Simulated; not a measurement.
# What PBE0 and CCSD(T) cost for WCl5F

WCl5F has 7 atoms, and is taken here as neutral and with spin multiplicity 3, which need not be its ground state. A run at the CCSD(T)/def2-SVP level (136 basis functions) needed 4.9 min, on 2 threads of an Arm Neoverse V2. Every run below took under ten minutes.

Neighbour distances: W–Cl 2.27 to 2.49 Å, W–F 1.85 Å. Single points, run with an electronic-structure code. Settings: unrestricted; core potential. Each run used 2 threads of an Arm Neoverse V2.
- MP2 (def2-TZVPP, 297 functions; 26 frozen orbitals): 2.8 min; energy −2465.27005 hartree, correlation energy −1.66933 hartree
- CCSD(T) (def2-SVP, 136 functions; 26 frozen orbitals): 4.9 min; energy −2463.91186 hartree, correlation energy −1.26153 hartree

No cost ratio is given, since the runs differ in settings.

Another geometry was used too. Neighbour distances: W–Cl 2.28 to 2.29 Å, W–F 1.86 Å. Single point, run with an electronic-structure code. Settings: def2-SVPD (193 functions); unrestricted; core potential. PBE0 took 66 s on 2 threads of an Arm Neoverse V2. Result: energy −2466.46895 hartree.

The CCSD(T)/def2-SVP run was launched with `dft run input.yaml --threads 2 --pin off --max-ram 6090MiB --events-out events.jsonl --progress --plain --runs-dir runs`.

Each time is the wall time of a single run on a host shared with other jobs, which makes it rough. The times of the program are those of a development build of December 2026. Unless noted, its times include a search for a lower state from other starts. The results hold for the settings shown, and need not be converged.
